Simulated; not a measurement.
# How long does PBE0 take for C2H6Al2Cl4?

C2H6Al2Cl4 has 14 atoms, and is taken here as neutral and with spin multiplicity 3, which need not be its ground state. A run at the PBE0-D4/def2-TZVP level (320 basis functions) took 60 s, on 4 threads of an Arm Neoverse V1.

Neighbour distances: Al–Cl 2.12 Å, Al–Al 2.56 Å, Al–C 2.11 Å, C–H 1.11 to 1.12 Å. Single points, computed with an electronic-structure code. Settings: def2-TZVP (320 functions); unrestricted; no search from other starts. Each run used 4 threads of an Arm Neoverse V1.
- PBE-D4 (started from an earlier run): 43 s; energy −2404.54483 hartree
- r²SCAN-D4 (started from an earlier run): 2.0 min; energy −2405.45183 hartree
- PBE0-D4: 60 s; energy −2404.73434 hartree

No ratio to PBE-D4 is drawn for r²SCAN-D4 or PBE0-D4, because of different settings or a start from an earlier run.

The PBE0-D4 run was launched with `dft run in.yaml --threads 4 --pin off --events-out ev --progress --plain --max-ram 4787MiB`.

Each time is the wall time of a single run on a host shared with other jobs, which makes it rough. The times of the program are those of a development build of December 2026. Results belong to these settings; their convergence is not shown here.
